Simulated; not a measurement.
# The cost of calculations on C2H6BLi

C2H6BLi has 10 atoms, and is taken here as neutral and with spin multiplicity 1. A run at the r²SCAN-D4/def2-SVP level (81 basis functions) finished in 3.9 s, on 1 thread of an Intel Xeon at 2.5 GHz (Skylake/Cascade Lake).

Neighbour distances include: C–C 1.33 Å, B–C 1.61 Å, Li–C 2.43 Å, Li–B 2.09 Å. Single points, run with an electronic-structure code. Each one ran with 1 thread of an Intel Xeon at 2.5 GHz (Skylake/Cascade Lake).

| Method | Basis | Energy (hartree) | Wall time | Notes |
| --- | --- | --- | --- | --- |
| r²SCAN-D4 | def2-SVP (81 functions) | −112.01920 | 3.9 s | no search from other starts |
| HF | STO-3G (26 functions) | −109.95398 | 0.37 s |  |

No cost ratio is given, since the runs differ in settings.

The r²SCAN-D4/def2-SVP run was launched with `dft run input.yaml --threads 1 --pin off --max-ram 2610MiB --events-out events.jsonl --progress --plain --runs-dir runs`.

Times are wall-clock times, each measured once on a host shared with other jobs, which makes it rough. The times of the program are those of a development build of December 2026. Unless noted, its times include a search for a lower state from other starts. Results belong to these settings; their convergence is not shown here.
